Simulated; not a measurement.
# GaGeNH4 at 2 levels of theory: results, times and hardware

GaGeNH4 (SMILES [NH2][GeH-][GaH+]) has 7 atoms, and is taken here as neutral and with spin multiplicity 1. A run at the r²SCAN-D4/def2-SVP level (98 basis functions) took 1.5 s, on 2 threads of an Intel Xeon Platinum 8259CL (Cascade Lake). Every run below took under ten seconds.

Neighbour distances include: Ga–Ge 2.70 Å, Ge–N 1.83 Å, Ge–H 1.66 Å, Ga–H 1.88 Å. Single points, computed with an electronic-structure code. Hardware for each run: 2 threads of an Intel Xeon Platinum 8259CL (Cascade Lake).

| Method | Basis | Energy (hartree) | Wall time | Notes |
| --- | --- | --- | --- | --- |
| r²SCAN-D4 | def2-SVP (98 functions) | −4058.36990 | 1.5 s | no search from other starts |
| HF | STO-3G (45 functions) | −4008.53788 | 1.4 s |  |

No cost ratio is given, since the runs differ in settings.

The r²SCAN-D4/def2-SVP run was launched with `dft run input.yaml --threads 2 --pin off --max-ram 4350MiB --events-out events.jsonl --progress --plain --runs-dir runs`.

Each time is the wall time of a single run on a shared host, where other jobs can slow it. The times of the program are those of a development build of December 2026. Unless noted, its times include a search for a lower state from other starts. The results hold for the settings shown, and need not be converged.
